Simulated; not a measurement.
# GeSiH2: results and run times by method

GeSiH2 has 4 atoms, and is taken here with a charge of +1 and with spin multiplicity 4, which need not be its ground state. A run at the CCSDT(Q)/cc-pVDZ level (55 basis functions) took 16 s, on 1 thread of an Arm Neoverse V2. Every run below took under a minute.

Neighbour distances: Ge–Si 2.34 Å, Si–H 1.50 Å. Single points, run with an electronic-structure code. Settings: cc-pVDZ (55 functions). Each run used 1 thread of an Arm Neoverse V2.

| Method | Energy (hartree) | Correlation energy (hartree) | Wall time | Notes |
| --- | --- | --- | --- | --- |
| PBE | −2366.78239 | – | 1.7 s | unrestricted |
| r²SCAN | −2367.20714 | – | 4.3 s | unrestricted |
| HF | −2365.07198 | – | 1.5 s | unrestricted |
| B3LYP | −2367.31096 | – | 2.3 s | unrestricted |
| PBE0 | −2366.86263 | – | 2.6 s | unrestricted |
| ωB97M-V | −2367.10131 | – | 12 s | unrestricted |
| B2PLYP | −2366.70106 | – | 2.4 s | 19 frozen orbitals; unrestricted |
| MP2 | −2365.19409 | −0.12553 | 1.3 s | 19 frozen orbitals; restricted open-shell; density fitting |
| RPA@PBE | −2365.31876 | −0.27774 | 3.0 s | 19 frozen orbitals; unrestricted |
| CCSD(T) | −2365.23323 | −0.16125 | 4.0 s | 19 frozen orbitals; unrestricted |
| CCSDT | −2365.23416 | −0.16554 | 56 s | 19 frozen orbitals; restricted open-shell; also forces |
| CCSDT(Q) | −2365.23498 | −0.16300 | 16 s | 19 frozen orbitals; unrestricted |

No ratio to PBE is drawn for the higher levels, because of different settings or searches for a lower state. CCSDT(Q) lies 1.75 millihartree below CCSD(T).

The CCSDT(Q) run was launched with `dft run in.yaml --threads 1 --pin off --events-out ev --progress --plain --max-ram 2393MiB`.

Times are wall-clock times, each measured once on a shared host, where other jobs can slow it. The times of the program are those of a development build of December 2026. Unless noted, its times include a search for a lower state from other starts. Results belong to these settings; their convergence is not shown here.
